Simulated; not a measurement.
# CH4BClOSi: results and run times by method

CH4BClOSi has 9 atoms, and is taken here as neutral and with spin multiplicity 1. A geometry optimisation at the PBE0-D4/6-31G* level (91 basis functions) finished in 18 s, on 2 threads of an Intel Xeon 6975P-C (Granite Rapids). Every run below took under a minute.

Neighbour distances at the start include: B–Cl 1.79 Å, Si–O 1.76 Å, Si–C 2.29 Å, B–Si 1.93 Å. Geometry optimisations, run with an electronic-structure code.

| Method | Basis | Energy (hartree) | Dipole (D) | Wall time | Hardware | Notes |
| --- | --- | --- | --- | --- | --- | --- |
| PBE-D4 | def2-SVP (98 functions) | −889.45242 | 1.29 | 8.5 s | 4 threads, Arm Neoverse V1 |  |
| PBE0-D4 | 6-31G* (91 functions) | −889.83439 | 0.88 | 18 s | 2 threads, Intel Xeon 6975P-C (Granite Rapids) | unrestricted |

No cost ratio is given, since the runs differ in hardware and settings.

The PBE0-D4/6-31G* run was launched with `dft run input.yaml --threads 2 --pin off --max-ram 3072MiB --backend cpu --events-out ev --progress --plain --runs-dir out`.

Times are wall-clock times, each measured once on a shared host, where other jobs can slow it. The times of the program are those of a development build of December 2026. Unless noted, its times include a search for a lower state from other starts. Results belong to these settings; their convergence is not shown here.
